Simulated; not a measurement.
# Al2NH5O: results and run times by method

Al2NH5O (SMILES [OH][AlH][NH][AlH2]) has 9 atoms, and is taken here as neutral and with spin multiplicity 1. A run at the CCSD(T)/def2-SVP level (89 basis functions) took 5.1 s, on 1 thread of an Arm Neoverse V1. Every run below took under ten seconds.

Neighbour distances include: Al–O 1.71 Å, Al–N 1.79 Å, Al–H 1.58 to 1.59 Å, O–H 0.96 Å. Single points, run with an electronic-structure code. Hardware for each run: 1 thread of an Arm Neoverse V1.
- MP2 (def2-TZVPP, 216 functions; 12 frozen orbitals): 6.0 s; energy −616.87365 hartree, correlation energy −0.61621 hartree
- CCSD(T) (def2-SVP, 89 functions; 12 frozen orbitals): 5.1 s; energy −616.45436 hartree, correlation energy −0.53492 hartree

No ratio is drawn from the two times, since the runs differ in settings.

Another geometry was used too. Neighbour distances include: Al–O 1.64 Å, Al–N 1.80 to 1.82 Å, Al–H 1.52 to 1.54 Å, O–H 0.95 Å. Single point, run with an electronic-structure code. Settings: def2-SVP (89 functions); no search from other starts. r²SCAN-D4 took 2.7 s on 1 thread of an Arm Neoverse V1. Result: energy −617.54814 hartree.

The CCSD(T)/def2-SVP run was launched with `dft run input.yaml --threads 1 --pin off --max-ram 2610MiB --events-out events.jsonl --progress --plain --runs-dir runs`.

Times are wall-clock times, each measured once on a host shared with other jobs, which makes it rough. The program was a development build of December 2026, and later builds may differ in speed. Unless noted, its times include a search for a lower state from other starts. Results belong to these settings; their convergence is not shown here.
